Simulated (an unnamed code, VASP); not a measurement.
# Timings for ScIr3B: PBE, r²SCAN and more

The system is a crystal of composition ScIr3B.

Cell: 5 atoms, space group Pm-3m, edges of 4.142 Å, angles of 90°, 14.21 Å³ per atom. Single points with forces, stress, bands on a path, DOS, Bader charges, populations and fields on a grid, run with the unnamed code. Settings: plane waves to 420 eV with PAW; a 10×10×10 k mesh; no spin polarisation. Each run used 1 thread of an Intel Xeon Platinum 8375C (Ice Lake).
- LDA: 60 s; no gap, pressure −12.3 GPa
- PBE: 65 s; no gap, pressure 0.0 GPa

Another cell: 5 atoms, space group Pm-3m, edges of 3.986 Å, angles of 90°, 12.67 Å³ per atom. Single point with populations, computed with VASP 6.6.1. Settings: plane waves to 550 eV with PAW (B, Ir, Sc_sv); a 7×7×7 k mesh; noncollinear spin. r²SCAN+SOC result: pressure 33.9 GPa.

Each step of the r²SCAN+SOC run was launched with `mpirun -np 1 vasp_ncl > vasp.out`.

Times are wall-clock times, each measured once on a shared host, where other jobs can slow it. The times of the unnamed code are those of a development build of December 2026. The results hold for the settings shown, and need not be converged.
